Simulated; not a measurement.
# What LDA and CCSD(T) cost for C3ClN3Sn

C3ClN3Sn (SMILES N#[C][Sn]([Cl])([C]#N)[C]#N) has 8 atoms, and is taken here as neutral and with spin multiplicity 1. A run at the CCSD(T)/def2-TZVPP level (278 basis functions) needed 1.9 min, on 4 threads of an Intel Xeon 6975P-C (Granite Rapids). Every run below took under five minutes.

Neighbour distances: Sn–Cl 2.28 Å, Sn–C 2.08 Å, C–N 1.15 Å. Single points, run with an electronic-structure code. Settings: core potential. Each run used 4 threads of an Intel Xeon 6975P-C (Granite Rapids).

| Method | Basis | Energy (hartree) | Correlation energy (hartree) | HOMO–LUMO gap (eV) | Dipole (D) | Wall time | Notes |
| --- | --- | --- | --- | --- | --- | --- | --- |
| LDA | def2-TZVPP (278 functions) | −948.98142 | – | 5.05 | – | 0.95 s |  |
| revPBE-D4 | def2-TZVPP (278 functions) | −953.08581 | – | 5.27 | – | 1.5 s |  |
| B97M-V | def2-TZVPP (278 functions) | −953.03510 | – | 5.95 | – | 4.6 s |  |
| r²SCAN-D4 | def2-TZVPP (278 functions) | −953.06765 | – | 5.77 | 1.92 | 3.2 s | also forces |
| BHLYP-D4 | def2-TZVPP (278 functions) | −952.95404 | – | 9.89 | – | 2.9 s |  |
| HSE06-D4 | def2-TZVPP (278 functions) | −952.67754 | – | 6.82 | – | 3.0 s |  |
| PBE0-D4 | def2-TZVPP (278 functions) | −952.70081 | – | 7.60 | – | 2.5 s |  |
| PBE-QIDH | def2-TZVPP (278 functions) | −952.37484 | – | – | – | 4.9 s | 15 frozen orbitals |
| MP2 | def2-QZVPP (494 functions) | −951.74828 | −1.78495 | – | – | 17 s | 15 frozen orbitals |
| RPA@PBE | def2-TZVPP (278 functions) | −952.07489 | −2.22690 | – | – | 4.7 s | 15 frozen orbitals |
| CCSD(T) | def2-TZVPP (278 functions) | −951.50547 | −1.56720 | – | – | 1.9 min | 15 frozen orbitals |

On like hardware and at like settings, PBE-QIDH/def2-TZVPP took about 3.3 times as long as revPBE-D4/def2-TZVPP, RPA@PBE/def2-TZVPP about 3.1 times and CCSD(T)/def2-TZVPP about 75 times. No ratio to revPBE-D4/def2-TZVPP is drawn for r²SCAN-D4/def2-TZVPP or MP2/def2-QZVPP, since the runs differ in settings.

The CCSD(T)/def2-TZVPP run was launched with `dft run in.yaml --threads 4 --pin off --events-out ev --progress --plain --max-ram 11315MiB`.

Times are wall-clock times, each measured once on a shared host, where other jobs can slow it. The program was a development build of December 2026, and later builds may differ in speed. Unless noted, its times include a search for a lower state from other starts. The results hold for the settings shown, and need not be converged.
